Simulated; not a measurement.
# Timings for B2Si3H10: HF and r²SCAN

B2Si3H10 has 15 atoms, and is taken here as neutral and with spin multiplicity 1. A run at the r²SCAN-D4/def2-SVP level (132 basis functions) took 1.9 s, on 2 threads of an Intel Xeon Platinum 8488C (Sapphire Rapids). Every run below took under ten seconds.

Neighbour distances: Si–Si 2.33 Å, B–Si 1.92 to 2.07 Å, Si–H 1.47 to 1.49 Å, B–H 1.17 to 1.19 Å. Single points, run with an electronic-structure code. Hardware for each run: 2 threads of an Intel Xeon Platinum 8488C (Sapphire Rapids).
- r²SCAN-D4 (def2-SVP, 132 functions; no search from other starts): 1.9 s; energy −923.65372 hartree, HOMO–LUMO gap 2.66 eV
- HF (STO-3G, 47 functions): 0.24 s; energy −911.30553 hartree

No cost ratio is given, since the runs differ in settings.

The r²SCAN-D4/def2-SVP run was launched with `dft run input.yaml --threads 2 --pin off --max-ram 5220MiB --events-out events.jsonl --progress --plain --runs-dir runs`.

Times are wall-clock times, each measured once on a shared host, where other jobs can slow it. The program was a development build of December 2026, and later builds may differ in speed. Unless noted, its times include a search for a lower state from other starts. The results hold for the settings shown, and need not be converged.
